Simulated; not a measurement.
# How long does r²SCAN take for C4H9Cu?

C4H9Cu has 14 atoms, and is taken here as neutral and with spin multiplicity 1. A run at the r²SCAN-D4/def2-SVP level (132 basis functions) needed 6.9 s, on 2 threads of an Intel Xeon Platinum 8259CL (Cascade Lake).

Neighbour distances: Cu–C 1.89 Å, C–C 1.49 to 1.54 Å, Cu–H 1.51 Å, C–H 1.09 to 1.10 Å. Single points, run with an electronic-structure code. Each one ran with 2 threads of an Intel Xeon Platinum 8259CL (Cascade Lake).

| Method | Basis | Energy (hartree) | Wall time | Notes |
| --- | --- | --- | --- | --- |
| r²SCAN-D4 | def2-SVP (132 functions) | −1797.80877 | 6.9 s | no search from other starts |
| HF | STO-3G (47 functions) | −1775.11861 | 2.0 s |  |

No ratio is drawn from the two times, since the runs differ in settings.

The r²SCAN-D4/def2-SVP run was launched with `dft run input.yaml --threads 2 --pin off --max-ram 4350MiB --events-out events.jsonl --progress --plain --runs-dir runs`.

Times are wall-clock times, each measured once on a shared host, where other jobs can slow it. The times of the program are those of a development build of December 2026. Unless noted, its times include a search for a lower state from other starts. The results hold for the settings shown, and need not be converged.
